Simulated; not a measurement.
# GaBN2H5F at 11 levels of theory: results, times and hardware

GaBN2H5F (SMILES N[BH][Ga]([NH2])[F]) has 10 atoms, and is taken here as neutral and with spin multiplicity 1. A run at the CCSD(T)/def2-TZVPP level (242 basis functions) took 5.6 min, on 4 threads of an Arm Neoverse N1. Every run below took under ten minutes.

Neighbour distances include: Ga–F 1.77 Å, Ga–N 1.82 Å, Ga–B 2.08 Å, B–N 1.38 Å. Single points, run with an electronic-structure code. Hardware for each run: 4 threads of an Arm Neoverse N1.

| Method | Basis | Energy (hartree) | Correlation energy (hartree) | HOMO–LUMO gap (eV) | Dipole (D) | Wall time | Notes |
| --- | --- | --- | --- | --- | --- | --- | --- |
| LDA | def2-TZVPP (242 functions) | −2157.40967 | – | 3.86 | – | 1.8 s |  |
| BLYP-D4 | def2-TZVPP (242 functions) | −2162.29937 | – | 3.91 | – | 3.0 s |  |
| B97M-V | def2-TZVPP (242 functions) | −2161.85349 | – | 4.39 | – | 16 s |  |
| r²SCAN-D4 | def2-TZVPP (242 functions) | −2162.14221 | – | 4.41 | 4.69 | 7.5 s | also forces |
| HSE06-D4 | def2-TZVPP (242 functions) | −2161.74978 | – | 5.35 | – | 5.5 s |  |
| PBE0-D4 | def2-TZVPP (242 functions) | −2161.76231 | – | 6.13 | – | 4.8 s |  |
| ωB97X-V | def2-TZVPP (242 functions) | −2162.01866 | – | 10.67 | – | 13 s |  |
| B2PLYP | def2-TZVPP (242 functions) | −2161.74437 | – | – | – | 9.0 s | 13 frozen orbitals |
| MP2 | def2-QZVPP (467 functions) | −2160.76072 | −1.31575 | – | – | 36 s | 13 frozen orbitals |
| RPA@PBE | def2-TZVPP (242 functions) | −2160.89107 | −1.57231 | – | – | 11 s | 13 frozen orbitals |
| CCSD(T) | def2-TZVPP (242 functions) | −2160.45533 | −1.06240 | – | – | 5.6 min | 13 frozen orbitals |

With matching settings and hardware, B2PLYP/def2-TZVPP took about 5.0 times as long as LDA/def2-TZVPP, RPA@PBE/def2-TZVPP about 6.1 times and CCSD(T)/def2-TZVPP about 190 times. No ratio to LDA/def2-TZVPP is drawn for r²SCAN-D4/def2-TZVPP or MP2/def2-QZVPP, since the runs differ in settings.

The CCSD(T)/def2-TZVPP run was launched with `dft run in.yaml --threads 4 --pin off --events-out ev --progress --plain --max-ram 10444MiB`.

Each time is the wall time of a single run on a host shared with other jobs, which makes it rough. The times of the program are those of a development build of December 2026. Unless noted, its times include a search for a lower state from other starts. The results hold for the settings shown, and need not be converged.
